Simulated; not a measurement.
# The cost of calculations on In7GaAs8

The system is a periodic cell of composition In7GaAs8. A run at the HSE06 level (64 atoms, 1×1×1 shifted k mesh) finished in 76 s, on one NVIDIA GB300 GPU and 8 threads of an Arm Neoverse V2. Every run below took under five minutes.

Cell: 64 atoms, edges of 12.063 Å, angles of 90°, 27.43 Å³ per atom. Single point with forces, populations and analysis of states, computed with an electronic-structure code. Settings: plane waves to 420 eV with PAW; a 1×1×1 shifted k mesh; no spin polarisation; symmetry off. HSE06 took 76 s on one NVIDIA GB300 GPU and 8 threads of an Arm Neoverse V2. Result: largest force 0.045 eV/Å.

At one k point in this cell, the results of HSE06 may be off.

Starting cell: 64 atoms, edges of 12.072 Å, angles of 90°, 27.49 Å³ per atom. Relaxation of the atoms and part of the cell, computed with an electronic-structure code. Further output: populations. Settings: plane waves to 420 eV with PAW; a 1×1×1 shifted k mesh; no spin polarisation; symmetry off. PBEsol took 14 s on one NVIDIA GB300 GPU and 8 threads of an Arm Neoverse V2. Result: relaxed volume 27.43 Å³/atom, gap 1.10 eV.

The HSE06 run was launched with `dft run in.yaml --threads 8 --pin off --max-ram 118750MiB --runs-dir r --events-out ev --progress --plain --backend cuda --devices 0,`.

Each time is the wall time of a single run on a shared host, where other jobs can slow it. Other jobs may have used the GPU too. The times of the program are those of a development build of December 2026. Gaps are read on the k mesh, which can miss the band edges. The results hold for the settings shown, and need not be converged.
